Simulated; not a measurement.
# MgSe: results and run times by method

MgSe has 2 atoms, and is taken here as neutral and with spin multiplicity 5, which need not be its ground state. A run at the CCSDT(Q)/aug-cc-pVDZ level (63 basis functions) took 99 s, on 1 thread of an Arm Neoverse N1. Every run below took under five minutes.

Neighbour distances: Mg–Se 2.57 Å. Single points, computed with an electronic-structure code. Each run used 1 thread of an Arm Neoverse N1.

| Method | Basis | Energy (hartree) | Correlation energy (hartree) | Dipole (D) | Wall time | Notes |
| --- | --- | --- | --- | --- | --- | --- |
| PBE | aug-cc-pVDZ (63 functions) | −2600.95434 | – | – | 22 s | unrestricted |
| r²SCAN | aug-cc-pVDZ (63 functions) | −2601.40335 | – | 3.56 | 55 s | unrestricted; also forces |
| HF | aug-cc-pVDZ (63 functions) | −2599.33612 | – | – | 7.0 s | unrestricted |
| B3LYP | aug-cc-pVDZ (63 functions) | −2601.49171 | – | – | 16 s | unrestricted |
| BHLYP | aug-cc-pVDZ (63 functions) | −2601.43336 | – | – | 11 s | unrestricted |
| ωB97M-V | aug-cc-pVDZ (63 functions) | −2601.28590 | – | 3.54 | 56 s | unrestricted; also forces |
| PBE-QIDH | aug-cc-pVDZ (63 functions) | −2600.59397 | – | – | 15 s | 19 frozen orbitals; unrestricted |
| MP2 | STO-3G (27 functions) | −2570.32912 | −0.00129 | – | 1.7 s | 19 frozen orbitals; unrestricted |
| RPA@PBE | aug-cc-pVDZ (63 functions) | −2599.51141 | −0.19311 | – | 34 s | 19 frozen orbitals; unrestricted |
| SC-NEVPT2(4,8) | cc-pVDZ (45 functions) | −2599.41451 | – | – | 19 s | frozen core; restricted open-shell; also forces |
| CCSD(T) | aug-cc-pVDZ (63 functions) | −2599.44251 | −0.10639 | – | 50 s | 19 frozen orbitals; unrestricted; also forces |
| CCSDT(Q) | aug-cc-pVDZ (63 functions) | −2599.44324 | −0.10712 | – | 99 s | 19 frozen orbitals; unrestricted |

No ratio to PBE/aug-cc-pVDZ is drawn for the higher levels, because of different settings or searches for a lower state. CCSDT(Q)/aug-cc-pVDZ lies 0.73 millihartree below CCSD(T)/aug-cc-pVDZ.

The CCSDT(Q)/aug-cc-pVDZ run was launched with `dft run in.yaml --threads 1 --pin off --events-out ev --progress --plain --max-ram 2393MiB`.

Times are wall-clock times, each measured once on a host shared with other jobs, which makes it rough. The program was a development build of December 2026, and later builds may differ in speed. Unless noted, its times include a search for a lower state from other starts. Results belong to these settings; their convergence is not shown here.
